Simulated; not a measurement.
# What PBEsol and HSE06 cost for CrAl11P12

The system is a supercell of composition CrAl11P12. A run at the HSE06 level (24 atoms, 1×1×1 shifted k mesh) took 11 s, on one NVIDIA H100 GPU and 4 threads of an AMD EPYC 7R13 (Zen 3). Every run below took under a minute.

Cell: 24 atoms, edges of 7.736, 7.736 and 11.604 Å, angles of 60°, 20.46 Å³ per atom. Single point with forces, populations and analysis of states, run with an electronic-structure code. Settings: plane waves to 420 eV with PAW; a 1×1×1 shifted k mesh; spin-polarised; symmetry off. HSE06 took 11 s on one NVIDIA H100 GPU and 4 threads of an AMD EPYC 7R13 (Zen 3). Result: largest force 0.741 eV/Å.

At one k point in this cell, the results of HSE06 may be off. The forces show that the atoms are well away from equilibrium.

Starting cell: 24 atoms, edges of 7.736, 7.736 and 11.604 Å, angles of 60°, 20.46 Å³ per atom. Its atoms' positions may differ from those above. Relaxation of the atoms, computed with an electronic-structure code. Further output: populations. Settings: plane waves to 420 eV with PAW; a 1×1×1 shifted k mesh; spin-polarised; symmetry off. PBEsol took 4.8 s on one NVIDIA H100 GPU and 4 threads of an AMD EPYC 7R13 (Zen 3). Result: gap 0.31 eV, net moment 3.00 μB.

The HSE06 run was launched with `dft run in.yaml --threads 4 --pin off --max-ram 42750MiB --runs-dir r --events-out ev --progress --plain --backend cuda --devices 0, --max-vram 37GiB`.

Each time is the wall time of a single run on a shared host, where other jobs can slow it. Other jobs may have used the GPU too. The program was a development build of December 2026, and later builds may differ in speed. With spin, its times can include a search for a lower state. Gaps lie between the cell's highest filled and lowest empty level on the k mesh. The 1×1×1 mesh is coarse, and a denser one would cost more. The results hold for the settings shown, and need not be converged.
